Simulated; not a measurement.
C2H3LiMgSi at 2 levels of theory: results, times and hardware

C2H3LiMgSi has 8 atoms, and is taken here as neutral and with spin multiplicity 1. A run at the r²SCAN-D4/def2-SVP level (88 basis functions) needed 1.9 s, on 2 threads of an Intel Xeon Platinum 8259CL (Cascade Lake). Every run below took under ten seconds.

Neighbour distances include: Mg–Si 2.58 Å, Si–C 1.88 Å, Li–Si 2.52 Å, Li–Mg 2.69 Å. Single points, computed with an electronic-structure code. Each run used 2 threads of an Intel Xeon Platinum 8259CL (Cascade Lake).

Method     Basis                    Energy (hartree)  Wall time  Notes
r²SCAN-D4  def2-SVP (88 functions)  −574.68150        1.9 s      no search from other starts
HF         STO-3G (36 functions)    −566.50059        0.30 s

No ratio is drawn from the two times, since the runs differ in settings.

The r²SCAN-D4/def2-SVP run was launched with:
    dft run input.yaml --threads 2 --pin off --max-ram 4350MiB --events-out events.jsonl --progress --plain --runs-dir runs

Each time is the wall time of a single run on a shared host, where other jobs can slow it. The times of the program are those of a development build of December 2026. Unless noted, its times include a search for a lower state from other starts. The results hold for the settings shown, and need not be converged.
